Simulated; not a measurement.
# How long does r²SCAN take for CH5AlSSi?

CH5AlSSi has 9 atoms, and is taken here as neutral and with spin multiplicity 1. A run at the r²SCAN-D4/def2-SVP level (93 basis functions) needed 4.8 s, on 2 threads of an Intel Xeon at 2.5 GHz (Skylake/Cascade Lake).

Neighbour distances include: Si–S 2.12 Å, Al–Si 2.50 Å, C–S 1.85 Å, Al–C 2.04 Å. Single points, run with an electronic-structure code. Hardware for each run: 2 threads of an Intel Xeon at 2.5 GHz (Skylake/Cascade Lake).

| Method | Basis | Energy (hartree) | Wall time | Notes |
| --- | --- | --- | --- | --- |
| r²SCAN-D4 | def2-SVP (93 functions) | −970.76707 | 4.8 s | no search from other starts |
| HF | STO-3G (37 functions) | −958.07802 | 1.1 s |  |

No cost ratio is given, since the runs differ in settings.

The r²SCAN-D4/def2-SVP run was launched with `dft run input.yaml --threads 2 --pin off --max-ram 4350MiB --events-out events.jsonl --progress --plain --runs-dir runs`.

Times are wall-clock times, each measured once on a shared host, where other jobs can slow it. The times of the program are those of a development build of December 2026. Unless noted, its times include a search for a lower state from other starts. The results hold for the settings shown, and need not be converged.
